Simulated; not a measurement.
# What PBE and CCSD(T) cost for SiH2S2O

SiH2S2O has 6 atoms, and is taken here as neutral and with spin multiplicity 1. A run at the CCSD(T)/def2-TZVPP level (185 basis functions) took 48 s, on 2 threads of an Arm Neoverse V1. Every run below took under a minute.

Neighbour distances: Si–S 1.99 to 2.62 Å, S–O 1.60 Å, S–H 1.36 Å, O–H 1.01 Å. Single points, run with an electronic-structure code. Settings: def2-TZVPP (185 functions). Each one ran with 2 threads of an Arm Neoverse V1.

| Method | Energy (hartree) | Correlation energy (hartree) | HOMO–LUMO gap (eV) | Wall time | Notes |
| --- | --- | --- | --- | --- | --- |
| PBE-D4 | −1161.81677 | – | – | 2.3 s |  |
| r²SCAN-D4 | −1162.25064 | – | – | 5.0 s |  |
| B3LYP-D4 | −1162.43072 | – | – | 3.1 s |  |
| PBE0-D4 | −1161.89359 | – | 4.88 | 3.2 s |  |
| ωB97M-V | −1162.28525 | – | – | 10 s |  |
| CCSD(T) | −1160.84274 | −0.77825 | – | 48 s | 16 frozen orbitals |

With matching settings and hardware, r²SCAN-D4 took about 2.1 times as long as PBE-D4, ωB97M-V about 4.3 times and CCSD(T) about 21 times.

The CCSD(T) run was launched with `dft run in.yaml --threads 2 --pin off --events-out ev --progress --plain --max-ram 4352MiB`.

Each time is the wall time of a single run on a shared host, where other jobs can slow it. The program was a development build of December 2026, and later builds may differ in speed. Unless noted, its times include a search for a lower state from other starts. Results belong to these settings; their convergence is not shown here.
